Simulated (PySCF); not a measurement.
C6H7N at 2 levels of theory: results, times and hardware

C6H7N (SMILES N#CC=C1CCC1) has 14 atoms, and is taken here as neutral and with spin multiplicity 1. A TDDFT calculation at the CAM-B3LYP/def2-SVPD level (196 basis functions) finished in 43 s in PySCF, on 1 thread of an Arm Neoverse N1.

Neighbour distances: C–N 1.16 Å, C–C 1.34 to 1.55 Å, C–H 1.09 to 1.10 Å. TDDFT calculation with polarisability, run with PySCF 2.14.0 (with in-house routines). Settings: def2-SVPD (196 functions); density fitting; continuum solvent, chloroform. CAM-B3LYP (6 singlets) took 43 s on 1 thread of an Arm Neoverse N1. Result: lowest singlet excitation 5.78 eV, HOMO–LUMO gap 8.64 eV.

Another geometry was used too. Neighbour distances: C–N 1.15 Å, C–C 1.33 to 1.54 Å, C–H 1.08 to 1.09 Å. TDDFT calculation with polarisability, run with PySCF 2.14.0 (with in-house routines). Settings: def2-SVPD (196 functions); density fitting. KT2 (1 singlet and 5 triplets) took 24 s on 1 thread of an AMD EPYC 9R14 (Zen 4). Result: lowest singlet excitation 5.52 eV, HOMO–LUMO gap 4.29 eV.

Each time is the wall time of a single run on a shared host, where other jobs can slow it. Results belong to these settings; their convergence is not shown here.
